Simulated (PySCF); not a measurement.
What revPBE and B3LYP cost for CePH3

CePH3 has 5 atoms, and is taken here with a charge of +2 and with spin multiplicity 1. A run at the B3LYP level (64 basis functions) needed 1.6 s in PySCF, on 2 threads of an Arm Neoverse V2, building on an earlier run.

Neighbour distances: Ce–P 3.24 Å, P–H 1.42 Å. Single points with forces, computed with PySCF 2.14.0. Settings: Ce lcecp-0-SVP with ECP48, P def2-SVP, H def2-SVP (64 functions); density fitting; 2 f electrons in the core, outside the multiplicity; started from an earlier run. Hardware for each run: 2 threads of an Arm Neoverse V2.

Method  Energy (hartree)  HOMO–LUMO gap (eV)  Wall time
revPBE  −369.10754        4.36                1.8 s
B3LYP   −369.16781        5.69                1.6 s

No cost ratio is given, because of a start from an earlier run.

The B3LYP run was launched with:
    OMP_NUM_THREADS=2 python run.py

Each time is the wall time of a single run on a shared host, where other jobs can slow it. Results belong to these settings; their convergence is not shown here.
